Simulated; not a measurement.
Ga2GeH3 at 3 levels of theory: results, times and hardware

Ga2GeH3 has 6 atoms, and is taken here with a charge of +1 and with spin multiplicity 1. A run at the CCSD(T)/def2-TZVP level (162 basis functions) took 68 s, on 2 threads of an Arm Neoverse V2.

Neighbour distances: Ga–Ge 2.51 Å, Ge–H 1.65 Å, Ga–H 1.58 Å. No bond of normal length joins Ga and GaGeH3, which come within 2.20 Å. Single points, computed with an electronic-structure code. Hardware for each run: 2 threads of an Arm Neoverse V2.

Method   Basis                       Energy (hartree)  Correlation energy (hartree)  HOMO–LUMO gap (eV)  Wall time  Notes
PBE0     def2-TZVPD (189 functions)  −5927.48336       –                             4.44                9.3 s      also forces
CCSD(T)  def2-TZVP (162 functions)   −5924.05257       −0.68736                      –                   68 s       27 frozen orbitals

No ratio is drawn from the two times, since the runs differ in settings.

Another geometry was used too. Neighbour distances: Ga–Ge 2.55 Å, Ge–H 1.69 Å, Ga–H 1.71 Å. No bond of normal length joins Ga and GaGeH3, which come within 2.59 Å. Single point, computed with an electronic-structure code. Settings: def2-SVP (111 functions); no search from other starts. r²SCAN-D4 took 2.0 s on 2 threads of an Arm Neoverse V2. Result: energy −5927.45212 hartree, HOMO–LUMO gap 2.90 eV.

The CCSD(T)/def2-TZVP run was launched with:
    dft run input.yaml --threads 2 --pin off --max-ram 4350MiB --events-out events.jsonl --progress --plain --runs-dir runs

Times are wall-clock times, each measured once on a host shared with other jobs, which makes it rough. The program was a development build of December 2026, and later builds may differ in speed. Unless noted, its times include a search for a lower state from other starts. Results belong to these settings; their convergence is not shown here.
